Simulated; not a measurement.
# Timings for C14H8O2: PBE and PBE0

C14H8O2 has 24 atoms, and is taken here with a charge of −1 and with spin multiplicity 2. A run at the PBE0-D4/def2-SVP level (264 basis functions) took 22 s, on 4 threads of an Arm Neoverse V1.

Neighbour distances: C–O 1.35 to 1.37 Å, C–C 1.37 to 1.43 Å, C–H 1.09 Å. Single points, run with an electronic-structure code. Settings: def2-SVP (264 functions); unrestricted; no search from other starts. Hardware for each run: 4 threads of an Arm Neoverse V1.
- PBE-D4 (started from an earlier run): 11 s; energy −687.45670 hartree
- PBE0-D4: 22 s; energy −687.48841 hartree

No ratio is drawn from the two times, since the runs differ in settings. The highest filled level lies above zero in at least one run, where the extra charge is then held only by the finite basis.

The PBE0-D4 run was launched with `dft run in.yaml --threads 4 --pin off --events-out ev --progress --plain --max-ram 6963MiB`.

Each time is the wall time of a single run on a shared host, where other jobs can slow it. The program was a development build of December 2026, and later builds may differ in speed. Results belong to these settings; their convergence is not shown here.
